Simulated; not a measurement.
# CH5ClGeSi at 2 levels of theory: results, times and hardware

CH5ClGeSi (SMILES Cl[SiH2][CH2][GeH]) has 9 atoms, and is taken here as neutral and with spin multiplicity 1. A run at the r²SCAN-D4/def2-SVP level (107 basis functions) took 1.7 s, on 2 threads of an Intel Xeon 6975P-C (Granite Rapids). Every run below took under ten seconds.

Neighbour distances include: Ge–C 2.07 Å, Si–Cl 2.05 Å, Si–C 1.89 Å, Ge–H 1.66 Å. Single points, run with an electronic-structure code. Each run used 2 threads of an Intel Xeon 6975P-C (Granite Rapids).

| Method | Basis | Energy (hartree) | HOMO–LUMO gap (eV) | Wall time | Notes |
| --- | --- | --- | --- | --- | --- |
| r²SCAN-D4 | def2-SVP (107 functions) | −2867.19678 | 2.33 | 1.7 s | no search from other starts |
| HF | STO-3G (46 functions) | −2832.24767 | – | 0.26 s |  |

No ratio is drawn from the two times, since the runs differ in settings.

The r²SCAN-D4/def2-SVP run was launched with `dft run input.yaml --threads 2 --pin off --max-ram 4350MiB --events-out events.jsonl --progress --plain --runs-dir runs`.

Each time is the wall time of a single run on a shared host, where other jobs can slow it. The times of the program are those of a development build of December 2026. Unless noted, its times include a search for a lower state from other starts. The results hold for the settings shown, and need not be converged.
